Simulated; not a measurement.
# How long does r²SCAN take for C3HFK?

C3HFK (SMILES [F][K]1[C]2[CH][C]21) has 6 atoms, and is taken here as neutral and with spin multiplicity 2. A run at the r²SCAN-D4/def2-SVP level (85 basis functions) needed 4.2 s, on 2 threads of an Intel Xeon at 2.7 GHz. Every run below took under ten seconds.

Neighbour distances: K–F 2.09 Å, K–C 2.59 to 2.62 Å, C–C 1.34 to 1.43 Å, C–H 1.06 Å. Single points, run with an electronic-structure code. Settings: unrestricted. Each one ran with 2 threads of an Intel Xeon at 2.7 GHz.

| Method | Basis | Energy (hartree) | Wall time | Notes |
| --- | --- | --- | --- | --- |
| r²SCAN-D4 | def2-SVP (85 functions) | −814.09159 | 4.2 s | no search from other starts |
| HF | STO-3G (34 functions) | −803.62953 | 0.97 s |  |

No cost ratio is given, since the runs differ in settings.

The r²SCAN-D4/def2-SVP run was launched with `dft run input.yaml --threads 2 --pin off --max-ram 4350MiB --events-out events.jsonl --progress --plain --runs-dir runs`.

Times are wall-clock times, each measured once on a host shared with other jobs, which makes it rough. The times of the program are those of a development build of December 2026. Unless noted, its times include a search for a lower state from other starts. Results belong to these settings; their convergence is not shown here.
